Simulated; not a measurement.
# What PBEsol and r²SCAN cost for TaSb

The system is a crystal of composition TaSb. A relaxation of cell and atoms at the r²SCAN level (6 atoms, 6×6×10 k mesh) finished in 6.5 min, on 1 thread of an Intel Xeon at 2.5 GHz (Skylake/Cascade Lake).

Starting cell: 6 atoms, space group P-62m, edges of 7.099, 7.099 and 3.406 Å, angles of 90°, 90° and 120°, 24.78 Å³ per atom. Relaxation of cell and atoms, run with an electronic-structure code. Settings: plane waves to 500 eV with PAW; a 6×6×10 k mesh; no spin polarisation. r²SCAN took 6.5 min on 1 thread of an Intel Xeon at 2.5 GHz (Skylake/Cascade Lake). Result: relaxed volume 24.80 Å³/atom, no gap.

Starting cell: 6 atoms, space group P-62m, edges of 7.069, 7.069 and 3.366 Å, angles of 90°, 90° and 120°, 24.27 Å³ per atom. Relaxation of cell and atoms, computed with an electronic-structure code. Settings: plane waves to 420 eV with PAW; a 6×6×10 k mesh; no spin polarisation. PBEsol took 2.4 min on 1 thread of an Arm Neoverse V1. Result: relaxed volume 24.27 Å³/atom, no gap.

The r²SCAN run was launched with `dft run input.yaml --threads 1 --pin off --max-ram 2560MiB --backend cpu --events-out ev --progress --plain --runs-dir out`.

Each time is the wall time of a single run on a host shared with other jobs, which makes it rough. The program was a development build of December 2026, and later builds may differ in speed. The results hold for the settings shown, and need not be converged.
